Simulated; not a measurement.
# How long does r²SCAN take for C2H5AlB?

C2H5AlB (SMILES B[C+]=[CH][AlH2]) has 9 atoms, and is taken here with a charge of +1 and with spin multiplicity 1. A run at the r²SCAN-D4/def2-SVP level (85 basis functions) needed 2.0 s, on 2 threads of an Intel Xeon at 2.5 GHz (Skylake/Cascade Lake). Every run below took under ten seconds.

Neighbour distances include: Al–C 2.18 Å, C–C 1.24 Å, B–C 1.49 Å, Al–H 1.52 to 1.53 Å. Single points, run with an electronic-structure code. Each one ran with 2 threads of an Intel Xeon at 2.5 GHz (Skylake/Cascade Lake).
- r²SCAN-D4 (def2-SVP, 85 functions; no search from other starts): 2.0 s; energy −345.86646 hartree
- HF (STO-3G, 29 functions): 0.46 s; energy −340.84421 hartree

No ratio is drawn from the two times, since the runs differ in settings.

The r²SCAN-D4/def2-SVP run was launched with `dft run input.yaml --threads 2 --pin off --max-ram 4350MiB --events-out events.jsonl --progress --plain --runs-dir runs`.

Times are wall-clock times, each measured once on a shared host, where other jobs can slow it. The program was a development build of December 2026, and later builds may differ in speed. Unless noted, its times include a search for a lower state from other starts. The results hold for the settings shown, and need not be converged.
